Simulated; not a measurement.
# The cost of calculations on Si2PH4

Si2PH4 (SMILES [SiH3][Si]=P) has 7 atoms, and is taken here as neutral and with spin multiplicity 2. A run at the r²SCAN-D4/def2-SVP level (74 basis functions) needed 2.0 s, on 1 thread of an Intel Xeon 6975P-C (Granite Rapids).

Neighbour distances: Si–P 2.12 Å, Si–Si 2.31 Å, P–H 1.40 Å, Si–H 1.47 Å. Single points, computed with an electronic-structure code. Settings: unrestricted. Each run used 1 thread of an Intel Xeon 6975P-C (Granite Rapids).

| Method | Basis | Energy (hartree) | Wall time | Notes |
| --- | --- | --- | --- | --- |
| r²SCAN-D4 | def2-SVP (74 functions) | −922.29738 | 2.0 s | no search from other starts |
| HF | STO-3G (31 functions) | −910.36419 | 0.34 s |  |

No cost ratio is given, since the runs differ in settings. ⟨S²⟩ of the unrestricted determinant reaches 1.50, against 0.75 for a pure spin state.

The r²SCAN-D4/def2-SVP run was launched with `dft run input.yaml --threads 1 --pin off --max-ram 2610MiB --events-out events.jsonl --progress --plain --runs-dir runs`.

Each time is the wall time of a single run on a shared host, where other jobs can slow it. The times of the program are those of a development build of December 2026. Unless noted, its times include a search for a lower state from other starts. Results belong to these settings; their convergence is not shown here.
